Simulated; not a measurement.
# MoNH2SOF at 2 levels of theory: results, times and hardware

MoNH2SOF has 7 atoms, and is taken here as neutral and with spin multiplicity 1. A run at the r²SCAN-D4/def2-SVP level (101 basis functions) finished in 2.8 s, on 2 threads of an Arm Neoverse V1. Every run below took under ten seconds.

Neighbour distances include: Mo–S 2.27 Å, Mo–O 1.65 Å, Mo–N 1.84 Å, N–S 1.58 Å. Single points, computed with an electronic-structure code. Hardware for each run: 2 threads of an Arm Neoverse V1.

| Method | Basis | Energy (hartree) | HOMO–LUMO gap (eV) | Wall time | Notes |
| --- | --- | --- | --- | --- | --- |
| r²SCAN-D4 | def2-SVP (101 functions) | −696.98058 | 1.52 | 2.8 s | no search from other starts; core potential |
| HF | STO-3G (53 functions) | −4555.79960 | – | 1.5 s |  |

No cost ratio is given, since the runs differ in settings.

The r²SCAN-D4/def2-SVP run was launched with `dft run input.yaml --threads 2 --pin off --max-ram 5220MiB --events-out events.jsonl --progress --plain --runs-dir runs`.

Each time is the wall time of a single run on a host shared with other jobs, which makes it rough. The program was a development build of December 2026, and later builds may differ in speed. Unless noted, its times include a search for a lower state from other starts. Results belong to these settings; their convergence is not shown here.
